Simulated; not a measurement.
# What PBEsol and HSE06 cost for Al49N47

The system is a supercell of composition Al49N47 with a charge of +3 per cell. A run at the HSE06 level (96 atoms, 1×1×1 shifted k mesh) took 25 s, on one NVIDIA GB200 GPU and 8 threads of an Arm Neoverse V2. Every run below took under a minute.

Cell: 96 atoms, edges of 9.341, 10.787 and 9.967 Å, angles of 90°, 10.46 Å³ per atom. Single point with forces, populations and analysis of states, run with an electronic-structure code. Settings: plane waves to 420 eV with PAW; a 1×1×1 shifted k mesh; spin-polarised; symmetry off. HSE06 took 25 s on one NVIDIA GB200 GPU and 8 threads of an Arm Neoverse V2. Result: gap 1.62 eV, largest force 0.229 eV/Å, net moment 1.00 μB.

Starting cell: 96 atoms, edges of 9.341, 10.787 and 9.967 Å, angles of 90°, 10.46 Å³ per atom. Its atoms' positions may differ from those above. Relaxation of the atoms, computed with an electronic-structure code. Further output: populations. Settings: plane waves to 420 eV with PAW; a 1×1×1 shifted k mesh; spin-polarised; symmetry off. PBEsol took 14 s on one NVIDIA GB200 GPU and 8 threads of an Arm Neoverse V2. Result: gap 0.63 eV, net moment 1.00 μB.

The HSE06 run was launched with `dft run in.yaml --threads 8 --pin off --max-ram 118750MiB --runs-dir r --events-out ev --progress --plain --backend cuda --devices 0, --max-vram 170GiB`.

Times are wall-clock times, each measured once on a host shared with other jobs, which makes it rough. Other jobs may have used the GPU too. The program was a development build of December 2026, and later builds may differ in speed. With spin, its times can include a search for a lower state. Gaps lie between the cell's highest filled and lowest empty level on the k mesh. Results belong to these settings; their convergence is not shown here.
